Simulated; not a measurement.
# How long does PBE0 take for Cu2Se?

Cu2Se has 3 atoms, and is taken here with a charge of −1 and with spin multiplicity 2. A run at the PBE0-D4/def2-TZVPD level (153 basis functions) took 11 s, on 4 threads of an AMD EPYC 7R43 (Zen 3), building on an earlier run.

Neighbour distances: Cu–Se 2.22 Å, Cu–Cu 2.62 Å. Single points, computed with an electronic-structure code. Settings: def2-TZVPD (153 functions); unrestricted; no search from other starts; started from an earlier run. Each one ran with 4 threads of an AMD EPYC 7R43 (Zen 3).

| Method | Energy (hartree) | Wall time |
| --- | --- | --- |
| PBE-D4 | −5681.88005 | 5.0 s |
| r²SCAN-D4 | −5682.67641 | 10 s |
| PBE0-D4 | −5681.93538 | 11 s |

No ratio to PBE-D4 is drawn for r²SCAN-D4 or PBE0-D4, because of a start from an earlier run. The highest filled level lies above zero in at least one run, where the extra charge is then held only by the finite basis.

The PBE0-D4 run was launched with `dft run in.yaml --threads 4 --pin off --events-out ev --progress --plain --max-ram 3916MiB`.

Times are wall-clock times, each measured once on a host shared with other jobs, which makes it rough. The program was a development build of December 2026, and later builds may differ in speed. Results belong to these settings; their convergence is not shown here.
